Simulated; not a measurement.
# What PBE and r²SCAN cost for WPt7

The system is a crystal of composition WPt7. A run at the r²SCAN level (8 atoms, 8×8×8 k mesh) finished in 2.3 min, on 1 thread of an AMD EPYC 7B13 (Zen 3).

Cell: 8 atoms, space group Fm-3m, edges of 5.613 Å, angles of 60°, 15.63 Å³ per atom. Single points with forces and stress, run with an electronic-structure code. Settings: no spin polarisation. Each run used 1 thread of an AMD EPYC 7B13 (Zen 3).

| Method | Basis | k mesh | Gap (eV) | Pressure (GPa) | Wall time | Notes |
| --- | --- | --- | --- | --- | --- | --- |
| LDA | PAW, 420 eV | 8×8×8 | none | −15.1 | 94 s | also bands on a path, DOS, Bader charges, populations and fields on a grid |
| PBE | PAW, 420 eV | 6×6×6 | none | 0.1 | 5.8 s |  |
| r²SCAN | PAW, 500 eV | 8×8×8 | none | −5.9 | 2.3 min | also bands on a path, DOS, Bader charges and populations |

No ratio to PBE is drawn for r²SCAN, since the runs differ in settings.

The r²SCAN run was launched with `dft run input.yaml --threads 1 --pin off --max-ram 2560MiB --backend cpu --events-out ev --progress --plain --runs-dir out`.

Times are wall-clock times, each measured once on a shared host, where other jobs can slow it. The times of the program are those of a development build of December 2026. The results hold for the settings shown, and need not be converged.
